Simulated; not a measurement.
# Re7 at 8 levels of theory: results, times and hardware

Re7 has 7 atoms, and is taken here with a charge of +1 and with spin multiplicity 1. A run at the RPA@PBE/def2-TZVP level (280 basis functions) finished in 19 s, on 4 threads of an Intel Xeon Platinum 8559C (Emerald Rapids), building on an earlier run.

Neighbour distances: Re–Re 2.18 to 2.97 Å. Single points, computed with an electronic-structure code. Settings: def2-TZVP (280 functions); no search from other starts; core potential; started from an earlier run. Each run used 4 threads of an Intel Xeon Platinum 8559C (Emerald Rapids).

| Method | Energy (hartree) | Correlation energy (hartree) | HOMO–LUMO gap (eV) | Wall time | Notes |
| --- | --- | --- | --- | --- | --- |
| PBE-D4 | −548.24192 | – | 0.33 | 6.5 s | also forces |
| r²SCAN-D4 | −548.07731 | – | 0.51 | 11 s |  |
| LC-ωPBE | −547.52084 | – | 5.53 | 25 s |  |
| PBE0-D4 | −547.66988 | – | 1.72 | 16 s |  |
| r²SCANh-D4 | −547.84500 | – | 1.04 | 14 s |  |
| PBE-QIDH | −546.94835 | – | – | 33 s | no frozen orbitals |
| MP2 | −545.70686 | −3.93514 | – | 2.6 min | no frozen orbitals |
| RPA@PBE | −545.95325 | −4.38702 | – | 19 s | no frozen orbitals |

No ratio to PBE-D4 is drawn for the higher levels, since the runs differ in settings.

The RPA@PBE run was launched with `dft run in.yaml --threads 4 --pin off --events-out ev --progress --plain --max-ram 4787MiB`.

Times are wall-clock times, each measured once on a host shared with other jobs, which makes it rough. The times of the program are those of a development build of December 2026. The results hold for the settings shown, and need not be converged.
